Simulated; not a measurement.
# CH6O3Sn: results and run times by method

CH6O3Sn (SMILES OC[O][SnH2][OH]) has 11 atoms, and is taken here as neutral and with spin multiplicity 1. A run at the r²SCAN-D4/def2-SVP level (112 basis functions) needed 1.9 s, on 2 threads of an Arm Neoverse V2. Every run below took under ten seconds.

Neighbour distances include: Sn–O 1.92 to 2.00 Å, C–O 1.38 to 1.39 Å, Sn–H 1.67 to 1.68 Å, O–H 0.96 Å. Single points, computed with an electronic-structure code. Each run used 2 threads of an Arm Neoverse V2.

| Method | Basis | Energy (hartree) | HOMO–LUMO gap (eV) | Wall time | Notes |
| --- | --- | --- | --- | --- | --- |
| r²SCAN-D4 | def2-SVP (112 functions) | −481.41243 | 6.00 | 1.9 s | no search from other starts; core potential |
| HF | STO-3G (53 functions) | −6225.72999 | – | 0.40 s |  |

No ratio is drawn from the two times, since the runs differ in settings.

The r²SCAN-D4/def2-SVP run was launched with `dft run input.yaml --threads 2 --pin off --max-ram 5220MiB --events-out events.jsonl --progress --plain --runs-dir runs`.

Each time is the wall time of a single run on a shared host, where other jobs can slow it. The times of the program are those of a development build of December 2026. Unless noted, its times include a search for a lower state from other starts. The results hold for the settings shown, and need not be converged.
